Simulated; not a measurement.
The cost of calculations on AlAsH2

AlAsH2 has 4 atoms, and is taken here as neutral and with spin multiplicity 3, which need not be its ground state. A run at the CCSDTQ/cc-pVDZ level (55 basis functions) finished in 69 s, on one NVIDIA H100 GPU and 2 threads of an AMD EPYC 7R13 (Zen 3). Every run below took under five minutes.

Neighbour distances: Al–As 2.47 Å, As–H 1.52 Å. Single points, computed with an electronic-structure code.

Method    Basis                    Energy (hartree)  Correlation energy (hartree)  Wall time  Hardware                                            Notes
PBE       cc-pVTZ (105 functions)  −2478.99918       –                             5.5 s      1 × NVIDIA H100 + 2 threads, AMD EPYC 7R13 (Zen 3)  unrestricted
r²SCAN    cc-pVTZ (105 functions)  −2479.43841       –                             4.0 s      1 × NVIDIA H100 + 2 threads, AMD EPYC 7R13 (Zen 3)  unrestricted
HF        cc-pVTZ (105 functions)  −2477.27480       –                             7.5 s      1 thread, AMD EPYC 7R13 (Zen 3)                     unrestricted
B3LYP     cc-pVTZ (105 functions)  −2479.53757       –                             3.9 s      1 × NVIDIA H100 + 2 threads, AMD EPYC 7R13 (Zen 3)  unrestricted
PBE0      cc-pVTZ (105 functions)  −2479.08821       –                             6.0 s      1 × NVIDIA H100 + 2 threads, AMD EPYC 7R13 (Zen 3)  unrestricted
ωB97M-V   cc-pVTZ (105 functions)  −2479.31684       –                             4.4 s      1 × NVIDIA H100 + 2 threads, AMD EPYC 7R13 (Zen 3)  unrestricted
B2PLYP    cc-pVTZ (105 functions)  −2478.93753       –                             8.5 s      1 × NVIDIA H100 + 2 threads, AMD EPYC 7R13 (Zen 3)  19 frozen orbitals; unrestricted
RPA@PBE   cc-pVTZ (105 functions)  −2477.61892       −0.37790                      9.5 s      1 × NVIDIA H100 + 2 threads, AMD EPYC 7R13 (Zen 3)  19 frozen orbitals; unrestricted
CCSD(T)   cc-pVTZ (105 functions)  −2477.49451       −0.21968                      9.0 s      1 × NVIDIA H100 + 2 threads, AMD EPYC 7R13 (Zen 3)  19 frozen orbitals; unrestricted
CCSDT(Q)  cc-pVTZ (105 functions)  −2477.49651       −0.22168                      18 s       1 × NVIDIA H100 + 2 threads, AMD EPYC 7R13 (Zen 3)  19 frozen orbitals; unrestricted
CCSDTQ    cc-pVDZ (55 functions)   −2477.37545       −0.18442                      69 s       1 × NVIDIA H100 + 2 threads, AMD EPYC 7R13 (Zen 3)  19 frozen orbitals; restricted open-shell

No ratio to PBE/cc-pVTZ is drawn for the higher levels, because of different settings or searches for a lower state. CCSDT(Q)/cc-pVTZ lies 2.00 millihartree below CCSD(T)/cc-pVTZ. The T1 diagnostic reaches 0.046, so coupled cluster is less dependable here than usual.

The CCSDTQ/cc-pVDZ run was launched with:
    dft run in.yaml --threads 2 --pin off --events-out ev --progress --plain --max-ram 16896MiB --backend cuda --devices 0, --max-vram 18GiB

Times are wall-clock times, each measured once on a shared host, where other jobs can slow it. Other jobs may have used the GPU too. The program was a development build of December 2026, and later builds may differ in speed. Unless noted, its times include a search for a lower state from other starts. The results hold for the settings shown, and need not be converged.
